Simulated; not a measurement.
# How long does HSE06 take for Zn32S32O?

The system is a supercell of composition Zn32S32O with a charge of −2 per cell. A run at the HSE06 level (65 atoms, 1×1×1 shifted k mesh) took 39 s, on one NVIDIA GB300 GPU and 8 threads of an Arm Neoverse V2. Every run below took under a minute.

Cell: 65 atoms, edges of 10.713 Å, angles of 90°, 18.91 Å³ per atom. Single point with forces, populations and analysis of states, run with an electronic-structure code. Settings: plane waves to 420 eV with PAW; a 1×1×1 shifted k mesh; no spin polarisation; symmetry off. HSE06 took 39 s on one NVIDIA GB300 GPU and 8 threads of an Arm Neoverse V2. Result: gap 3.21 eV, largest force 0.204 eV/Å.

Starting cell: 65 atoms, edges of 10.713 Å, angles of 90°, 18.91 Å³ per atom. Its atoms' positions may differ from those above. Relaxation of the atoms, run with an electronic-structure code. Further output: populations. Settings: plane waves to 420 eV with PAW; a 1×1×1 shifted k mesh; no spin polarisation; symmetry off. PBEsol took 11 s on one NVIDIA GB300 GPU and 8 threads of an Arm Neoverse V2. Result: gap 1.94 eV.

The HSE06 run was launched with `dft run in.yaml --threads 8 --pin off --max-ram 118750MiB --runs-dir r --events-out ev --progress --plain --backend cuda --devices 0,`.

Each time is the wall time of a single run on a shared host, where other jobs can slow it. Other jobs may have used the GPU too. The program was a development build of December 2026, and later builds may differ in speed. Gaps lie between the cell's highest filled and lowest empty level on the k mesh. The results hold for the settings shown, and need not be converged.
